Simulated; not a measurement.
What PBE and CCSD(T) cost for Hf3Si2

Hf3Si2 has 5 atoms, and is taken here as neutral and with spin multiplicity 1. A run at the CCSD(T)/def2-TZVP level (194 basis functions) took 2.2 min, on 4 threads of an Arm Neoverse V2, building on an earlier run.

Neighbour distances: Hf–Hf 2.75 to 3.03 Å, Hf–Si 2.57 to 2.64 Å. Single points, computed with an electronic-structure code. Settings: no search from other starts; core potential. Each run used 4 threads of an Arm Neoverse V2.

Method        Basis                        Energy (hartree)  Correlation energy (hartree)  HOMO–LUMO gap (eV)  Wall time  Notes
PBE-D4        def2-TZVP (194 functions)    −722.74963        –                             0.22                2.9 s      started from an earlier run
r²SCAN-D4     def2-TZVP (194 functions)    −722.94201        –                             0.45                8.0 s      started from an earlier run
BHLYP-D4      def2-TZVP (194 functions)    −722.55956        –                             3.24                7.5 s      started from an earlier run
CAM-B3LYP-D4  def2-TZVP (194 functions)    −722.72318        –                             3.80                7.5 s      started from an earlier run
PBE0-D3(BJ)   def2-mTZVPP (162 functions)  −722.60897        –                             –                   2.4 s
RPA@PBE       def2-TZVP (194 functions)    −721.65877        −1.71128                      –                   20 s       10 frozen orbitals; started from an earlier run
CCSD(T)       def2-TZVP (194 functions)    −721.28303        −1.24655                      –                   2.2 min    10 frozen orbitals; started from an earlier run

No ratio to PBE-D4/def2-TZVP is drawn for the higher levels, because of different settings or a start from an earlier run. The T1 diagnostic reaches 0.054, so coupled cluster is less dependable here than usual.

The CCSD(T)/def2-TZVP run was launched with:
    dft run in.yaml --threads 4 --pin off --events-out ev --progress --plain --max-ram 4787MiB

Times are wall-clock times, each measured once on a host shared with other jobs, which makes it rough. The times of the program are those of a development build of December 2026. The results hold for the settings shown, and need not be converged.
